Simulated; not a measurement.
CH6BSi at 2 levels of theory: results, times and hardware

CH6BSi has 9 atoms, and is taken here with a charge of −1 and with spin multiplicity 1. A run at the r²SCAN-D4/def2-SVPD level (112 basis functions) finished in 1.4 s, on 2 threads of an Arm Neoverse V2.

Neighbour distances: Si–C 1.79 Å, Si–H 1.48 Å, C–H 1.08 to 1.09 Å, B–H 1.19 to 1.21 Å. No bond of normal length joins CH4Si and BH2, which come within 2.34 Å. Single points, run with an electronic-structure code. Hardware for each run: 2 threads of an Arm Neoverse V2.

Method     Basis                      Energy (hartree)  Wall time  Notes
r²SCAN-D4  def2-SVPD (112 functions)  −355.66426        1.4 s      no search from other starts
HF         STO-3G (25 functions)      −350.35160        0.08 s

No ratio is drawn from the two times, since the runs differ in settings.

The r²SCAN-D4/def2-SVPD run was launched with:
    dft run input.yaml --threads 2 --pin off --max-ram 4350MiB --events-out events.jsonl --progress --plain --runs-dir runs

Times are wall-clock times, each measured once on a host shared with other jobs, which makes it rough. The times of the program are those of a development build of December 2026. Unless noted, its times include a search for a lower state from other starts. The results hold for the settings shown, and need not be converged.
